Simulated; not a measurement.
How long does B3LYP take for SiH6SO3?

SiH6SO3 has 11 atoms, and is taken here as neutral and with spin multiplicity 1. A geometry optimisation at the B3LYP-D4/def2-SVP level (108 basis functions) took 45 s, on 4 threads of an Arm Neoverse N1. Every run below took under five minutes.

Neighbour distances at the start include: Si–S 2.16 Å, Si–O 1.65 to 1.66 Å, S–H 1.35 Å, O–H 0.96 to 0.97 Å. No bond of normal length joins SiH4SO3 and H2, which come within 2.20 Å. Geometry optimisation, computed with an electronic-structure code. Settings: def2-SVP (108 functions). B3LYP-D4 took 45 s on 4 threads of an Arm Neoverse N1. Result: energy −916.76501 hartree, dipole 2.09 D.

Neighbour distances at the start include: Si–S 2.16 Å, Si–O 1.67 Å, S–H 1.37 Å, O–H 0.97 Å. No bond of normal length joins SiH4SO3 and H2, which come within 2.08 Å. Geometry optimisation, run with an electronic-structure code. Settings: def2-SVP (108 functions). PBE-D4 took 81 s on 2 threads of an Intel Xeon Platinum 8259CL (Cascade Lake). Result: energy −916.15393 hartree, dipole 0.48 D.

The B3LYP-D4 run was launched with:
    dft run input.yaml --threads 4 --pin off --max-ram 5120MiB --backend cpu --events-out ev --progress --plain --runs-dir out

Each time is the wall time of a single run on a shared host, where other jobs can slow it. The times of the program are those of a development build of December 2026. Unless noted, its times include a search for a lower state from other starts. The results hold for the settings shown, and need not be converged.
